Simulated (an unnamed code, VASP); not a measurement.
What r²SCAN cost for PbGe2Sb2

The system is a crystal of composition PbGe2Sb2. A relaxation of cell and atoms at the r²SCAN+rVV10 level (5 atoms, 8×8×8 k mesh) finished in 3.6 min in the unnamed code, on 2 threads of an Arm Neoverse V2.

Starting cell: 5 atoms, space group Immm, edges of 6.171 Å, angles of 144.8°, 91.6° and 98.9°, 25.74 Å³ per atom. Relaxation of cell and atoms, computed with the unnamed code. Further output: fields on a grid. Settings: plane waves to 500 eV with PAW; an 8×8×8 k mesh; no spin polarisation. r²SCAN+rVV10 took 3.6 min on 2 threads of an Arm Neoverse V2. Result: relaxed volume 26.45 Å³/atom, no gap.

The cell is the same as at the start above. Single point with forces, stress and fields on a grid, computed with VASP 6.6.1. Settings: plane waves to 500 eV with PAW (Ge_d, Pb_d, Sb); a 6×6×6 k mesh; no spin polarisation; PBEsol with 1 MPI rank on an AMD EPYC (Zen 5). Result: no gap, pressure 0.0 GPa, largest force 0.013 eV/Å.

The r²SCAN+rVV10 run was launched with:
    dft run input.yaml --threads 2 --pin off --max-ram 2211MiB --backend cpu --events-out ev --progress --plain --runs-dir out

Times are wall-clock times, each measured once on a host shared with other jobs, which makes it rough. The unnamed code was a development build of December 2026, and later builds may differ in speed. The results hold for the settings shown, and need not be converged.
